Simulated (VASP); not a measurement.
# BO at 2 levels of theory: results, times and hardware

The system is a crystal of composition BO. A run at the r²SCAN level (2 atoms, 15×15×15 k mesh) took 43 s in VASP, with 1 MPI rank on an AMD EPYC (Zen 5).

Cell: 2 atoms, space group Fm-3m, edges of 2.787 Å, angles of 60°, 7.65 Å³ per atom. Single points, run with VASP 6.6.1. Settings: no spin polarisation. Each one ran with 1 MPI rank on an AMD EPYC (Zen 5).
- PBE (plane waves to 600 eV with PAW (B, O); 48×48×48 mesh): 5.7 min; no gap, pressure −7.1 GPa
- r²SCAN (plane waves to 660 eV with PAW (B, O); 15×15×15 mesh): 43 s; no gap, pressure −9.1 GPa

No ratio is drawn from the two times, since the runs differ in settings. The time of r²SCAN includes a first step with PBE, which took 9.4 s.

Each step of the r²SCAN run was launched with `mpirun -np 1 vasp_std > vasp.out`.

Each time is the wall time of a single run on a shared host, where other jobs can slow it. Results belong to these settings; their convergence is not shown here.
